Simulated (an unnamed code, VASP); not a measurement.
# BaTlBr3: results and run times by method

The system is a crystal of composition BaTlBr3. A run at the HSE06 level (5 atoms, 2×2×2 k mesh) finished in the unnamed code, on 4 threads of an Arm Neoverse V1.

Cell: 5 atoms, space group Pm-3m, edges of 6.229 Å, angles of 90°, 48.35 Å³ per atom. Single points with forces, stress and bands on a path, run with the unnamed code. Settings: no spin polarisation. Hardware for each run: 4 threads of an Arm Neoverse V1.

| Method | Basis | k mesh | Gap (eV) | Pressure (GPa) |
| --- | --- | --- | --- | --- |
| PBE | PAW, 420 eV | 4×4×4 | 2.99 | 0.3 |
| r²SCAN | PAW, 500 eV | 4×4×4 | 3.44 | 0.0 |
| HSE06 | PAW, 420 eV | 2×2×2 | 4.04 | 0.4 |

No ratio to PBE is drawn for r²SCAN or HSE06, since the runs differ in settings.

The cell is the same as above. Single points, run with VASP 6.6.1. Settings: no spin polarisation.

| Method | Basis | k mesh | Gap (eV) | Pressure (GPa) | Wall time | Hardware | Notes |
| --- | --- | --- | --- | --- | --- | --- | --- |
| PBE | PAW (Ba_sv, Br, Tl_d), 520 eV | 4×4×4 | 2.98 | 0.6 | 33 s | 1 MPI rank, Intel Xeon 6975P-C (Granite Rapids) | also fields on a grid |
| r²SCAN | PAW (Ba_sv, Br, Tl_d), 520 eV | 4×4×4 | 3.43 | 0.2 | 2.2 min | 1 MPI rank, Intel Xeon 6975P-C (Granite Rapids) |  |
| HSE06 | PAW (Ba_sv, Br, Tl_d), 400 eV | 2×2×2 | 4.05 | 0.6 | 5.5 min | 1 MPI rank, Intel Xeon |  |

No ratio to PBE is drawn for r²SCAN or HSE06, since the runs differ in hardware or settings. The gap is 0.45 eV wider with r²SCAN than with PBE. The times of r²SCAN and HSE06 include a first step with PBE, which took 27 s and 25 s.

Starting cell: 5 atoms, space group Pm-3m, edges of 6.147 Å, angles of 90°, 46.46 Å³ per atom. Relaxation of cell and atoms, run with VASP 6.6.1. Settings: plane waves to 550 eV with PAW (Ba_sv, Br, Tl_d); a 4×4×4 k mesh; no spin polarisation. r²SCAN+rVV10 took 16 min with 1 MPI rank on an Intel Xeon. Result: relaxed volume 47.89 Å³/atom, gap 3.38 eV.

The time of r²SCAN+rVV10 includes a first relaxation with PBE, which took 98 s.

The HSE06 (unnamed code) run was launched with `dft run input.yaml --threads 4 --pin off --max-ram 4608MiB --backend cpu --events-out ev --progress --plain --runs-dir out`.

Each time is the wall time of a single run on a shared host, where other jobs can slow it. Gaps are read on the k mesh, which can miss the band edges. The results hold for the settings shown, and need not be converged.
